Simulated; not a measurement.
# B5P5 at 3 levels of theory: results, times and hardware

B5P5 has 10 atoms, and is taken here with a charge of −1 and with spin multiplicity 2. A run at the PBE0-D4/def2-TZVP level (340 basis functions) took 42 s, on 4 threads of an Arm Neoverse V2.

Neighbour distances: P–P 2.40 Å, B–P 1.75 to 1.93 Å, B–B 1.63 to 2.04 Å. Single points, run with an electronic-structure code. Settings: def2-TZVP (340 functions); unrestricted; no search from other starts. Each run used 4 threads of an Arm Neoverse V2.
- PBE-D4 (started from an earlier run): 12 s; energy −1830.25599 hartree
- r²SCAN-D4 (started from an earlier run): 30 s; energy −1830.99848 hartree
- PBE0-D4: 42 s; energy −1830.39703 hartree

No ratio to PBE-D4 is drawn for r²SCAN-D4 or PBE0-D4, because of different settings or a start from an earlier run.

The PBE0-D4 run was launched with `dft run in.yaml --threads 4 --pin off --events-out ev --progress --plain --max-ram 6963MiB`.

Times are wall-clock times, each measured once on a shared host, where other jobs can slow it. The times of the program are those of a development build of December 2026. The results hold for the settings shown, and need not be converged.
